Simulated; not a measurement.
What PBE and PBE0 cost for Ga9N9H24

Ga9N9H24 has 42 atoms, and is taken here with a charge of −1 and with spin multiplicity 2. A run at the PBE0-D4/def2-SVP level (534 basis functions) needed 19 s, on one NVIDIA H100 GPU and 2 threads of an AMD EPYC 7R13 (Zen 3). Every run below took under a minute.

Neighbour distances: Ga–N 1.97 to 2.05 Å, Ga–H 1.58 Å, N–H 1.03 Å. Single points, computed with an electronic-structure code. Settings: def2-SVP (534 functions); unrestricted; no search from other starts; density fitting. Hardware for each run: one NVIDIA H100 GPU and 2 threads of an AMD EPYC 7R13 (Zen 3).

Method   Energy (hartree)  Wall time  Notes
PBE-D4   −17825.70613      14 s       started from an earlier run
PBE0-D4  −17826.11130      19 s

No ratio is drawn from the two times, since the runs differ in settings. The highest filled level lies above zero in at least one run, where the extra charge is then held only by the finite basis. A busy host probably lengthened the run of PBE-D4.

The PBE0-D4 run was launched with:
    dft run in.yaml --threads 2 --pin off --events-out ev --progress --plain --max-ram 32768MiB --backend cuda --devices 0, --max-vram 18GiB

Each time is the wall time of a single run on a shared host, where other jobs can slow it. Other jobs may have used the GPU too. The program was a development build of December 2026, and later builds may differ in speed. Results belong to these settings; their convergence is not shown here.
